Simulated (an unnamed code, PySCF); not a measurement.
C6H10FN at 6 levels of theory: results, times and hardware

C6H10FN (SMILES CC(F)CC(C)C#N) has 18 atoms, and is taken here as neutral and with spin multiplicity 1. A run at the CCSD(T)/def2-SVP level (162 basis functions) took 67 s in the unnamed code, on 4 threads of an Arm Neoverse V1.

Neighbour distances: C–F 1.39 Å, C–N 1.14 Å, C–C 1.45 to 1.54 Å, C–H 1.09 to 1.10 Å. NMR calculations, computed with PySCF 2.14.0 (with in-house routines). Settings: density fitting. Each run used 1 thread of an Intel Xeon Platinum 8259CL (Cascade Lake).

Method    Basis                      Mean C shielding (ppm)  Mean H shielding (ppm)  HOMO–LUMO gap (eV)  Notes
B97-D     pcSseg-1 (186 functions)   126.2                   29.87                   7.59                also field gradients
PBE0      pcSseg-1 (186 functions)   131.3                   29.78                   9.94
mPW1PW91  6-31++G** (204 functions)  145.4                   29.94                   8.91                also field gradients

No ratio to B97-D/pcSseg-1 is drawn for PBE0/pcSseg-1 or mPW1PW91/6-31++G**, since the runs differ in settings.

Another geometry was used too. Neighbour distances: C–F 1.40 Å, C–N 1.16 Å, C–C 1.47 to 1.54 Å, C–H 1.10 Å. Single points, run with the unnamed code. Hardware for each run: 4 threads of an Arm Neoverse V1.

Method   Basis                       Energy (hartree)  Correlation energy (hartree)  Wall time  Notes
MP2      def2-TZVPP (388 functions)  −388.52172        −1.44909                      13 s       8 frozen orbitals
CCSD(T)  def2-SVP (162 functions)    −387.90827        −1.28039                      67 s       8 frozen orbitals

No ratio is drawn from the two times, since the runs differ in settings.

Neighbour distances: C–F 1.39 Å, C–N 1.14 Å, C–C 1.45 to 1.54 Å, C–H 1.09 to 1.10 Å. Single point, computed with the unnamed code. Settings: def2-SVP (162 functions); no search from other starts. r²SCAN-D4 took 2.3 s on 4 threads of an Arm Neoverse V1. Result: energy −388.72865 hartree.

The CCSD(T)/def2-SVP run was launched with:
    dft run input.yaml --threads 4 --pin off --max-ram 7830MiB --events-out events.jsonl --progress --plain --runs-dir runs

Times are wall-clock times, each measured once on a shared host, where other jobs can slow it. The times of the unnamed code are those of a development build of December 2026. Unless noted, its times include a search for a lower state from other starts. The results hold for the settings shown, and need not be converged.
